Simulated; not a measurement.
# C2BO at 3 levels of theory: results, times and hardware

C2BO (SMILES [C+]#[B-][C-]=O) has 4 atoms, and is taken here with a charge of −1 and with spin multiplicity 1. A run at the CCSD(T)/def2-TZVPPD level (151 basis functions) needed 73 s, on 1 thread of an AMD EPYC (Zen 3). Every run below took under five minutes.

Neighbour distances: C–O 1.22 Å, B–C 1.39 to 1.41 Å. Single points, run with an electronic-structure code. Hardware for each run: 1 thread of an AMD EPYC (Zen 3).
- r²SCAN-D4 (def2-SVPD, 83 functions; no search from other starts): 4.5 s; energy −175.94908 hartree
- HF (STO-3G, 20 functions): 7.8 s; energy −172.62830 hartree

No ratio is drawn from the two times, since the runs differ in settings. A busy host probably lengthened the runs of r²SCAN-D4/def2-SVPD and HF/STO-3G.

Another geometry was used too. Neighbour distances: C–O 1.19 Å, B–C 1.39 to 1.41 Å. Single point, computed with an electronic-structure code. Settings: def2-TZVPPD (151 functions). CCSD(T) (4 frozen orbitals) took 73 s on 1 thread of an AMD EPYC (Zen 3). Result: energy −175.88071 hartree, correlation energy −0.69247 hartree.

The CCSD(T)/def2-TZVPPD run was launched with `dft run input.yaml --threads 1 --pin off --max-ram 2610MiB --events-out events.jsonl --progress --plain --runs-dir runs`.

Times are wall-clock times, each measured once on a host shared with other jobs, which makes it rough. The program was a development build of December 2026, and later builds may differ in speed. Unless noted, its times include a search for a lower state from other starts. The results hold for the settings shown, and need not be converged.
